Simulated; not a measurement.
CH3CaMgS at 2 levels of theory: results, times and hardware

CH3CaMgS has 7 atoms, and is taken here with a charge of −1 and with spin multiplicity 1. A run at the r²SCAN-D4/def2-SVPD level (119 basis functions) took 3.9 s, on 2 threads of an Arm Neoverse V2.

Neighbour distances include: Ca–S 2.82 Å, Ca–Mg 2.74 Å, Mg–S 2.52 Å, Ca–C 2.96 Å. Single points, computed with an electronic-structure code. Each run used 2 threads of an Arm Neoverse V2.

Method     Basis                      Energy (hartree)  Wall time  Notes
r²SCAN-D4  def2-SVPD (119 functions)  −1315.37231       3.9 s      no search from other starts
HF         STO-3G (39 functions)      −1299.23341       0.16 s

No cost ratio is given, since the runs differ in settings.

The r²SCAN-D4/def2-SVPD run was launched with:
    dft run input.yaml --threads 2 --pin off --max-ram 4350MiB --events-out events.jsonl --progress --plain --runs-dir runs

Times are wall-clock times, each measured once on a shared host, where other jobs can slow it. The program was a development build of December 2026, and later builds may differ in speed. Unless noted, its times include a search for a lower state from other starts. The results hold for the settings shown, and need not be converged.
